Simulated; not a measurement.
# Timings for HfPt3: PBE, RPA@PBE and more

HfPt3 has 4 atoms, and is taken here with a charge of −1 and with spin multiplicity 4, which need not be its ground state. A run at the RPA@PBE/def2-TZVPD level (172 basis functions) took 14 s, on 4 threads of an Arm Neoverse V2, building on an earlier run. Every run below took under a minute.

Neighbour distances: Pt–Pt 2.73 Å, Hf–Pt 2.40 to 2.51 Å. Single points, run with an electronic-structure code. Settings: def2-TZVPD (172 functions); unrestricted; no search from other starts; core potential; started from an earlier run. Each one ran with 4 threads of an Arm Neoverse V2.

| Method | Energy (hartree) | Correlation energy (hartree) | Wall time | Notes |
| --- | --- | --- | --- | --- |
| PBE-D4 | −406.39917 | – | 6.5 s |  |
| B97M-V | −406.13512 | – | 27 s |  |
| r²SCAN-D4 | −406.39495 | – | 15 s |  |
| HSE06-D4 | −406.15501 | – | 11 s |  |
| LC-ωPBE | −406.16456 | – | 27 s |  |
| PBE0-D4 | −406.15441 | – | 10 s |  |
| PBE-QIDH | −405.51788 | – | 21 s | no frozen orbitals |
| MP2 | −404.52395 | −1.76154 | 9.0 s | no frozen orbitals |
| RPA@PBE | −404.86739 | −2.23269 | 14 s | no frozen orbitals |

No ratio to PBE-D4 is drawn for the higher levels, because of a start from an earlier run. The highest filled level lies above zero in at least one run, where the extra charge is then held only by the finite basis. ⟨S²⟩ of the unrestricted determinant reaches 4.11, against 3.75 for a pure spin state.

The RPA@PBE run was launched with `dft run in.yaml --threads 4 --pin off --events-out ev --progress --plain --max-ram 3916MiB`.

Times are wall-clock times, each measured once on a shared host, where other jobs can slow it. The program was a development build of December 2026, and later builds may differ in speed. The results hold for the settings shown, and need not be converged.
